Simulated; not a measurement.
# What PBE and r²SCAN cost for VBr2

The system is a crystal of composition VBr2. A relaxation of cell and atoms at the r²SCAN level (3 atoms, 9×9×4 k mesh) took 46 s, on 1 thread of an Intel Xeon 6975P-C (Granite Rapids).

Starting cell: 3 atoms, space group P-3m1, edges of 3.824, 3.824 and 6.413 Å, angles of 90°, 90° and 120°, 27.06 Å³ per atom. Relaxations of cell and atoms, computed with an electronic-structure code. Further output: populations. Settings: a 9×9×4 k mesh; spin-polarised.

| Method | Basis | Relaxed volume (Å³/atom) | Gap (eV) | Net moment (μB) | Wall time | Hardware | Notes |
| --- | --- | --- | --- | --- | --- | --- | --- |
| PBE-D3(BJ) | PAW, 520 eV | 24.90 | 1.16 | 3.00 | 92 s | 1 thread, Arm Neoverse V1 | also fields on a grid |
| r²SCAN | PAW, 500 eV | 27.09 | 2.19 | 3.00 | 46 s | 1 thread, Intel Xeon 6975P-C (Granite Rapids) |  |

No cost ratio is given, since the runs differ in hardware and settings.

The r²SCAN run was launched with `dft run input.yaml --threads 1 --pin off --max-ram 2560MiB --backend cpu --events-out ev --progress --plain --runs-dir out`.

Times are wall-clock times, each measured once on a host shared with other jobs, which makes it rough. The times of the program are those of a development build of December 2026. With spin, its times can include a search for a lower state. Gaps are read on the k mesh, which can miss the band edges. Some runs may not have reached the lowest state. The results hold for the settings shown, and need not be converged.
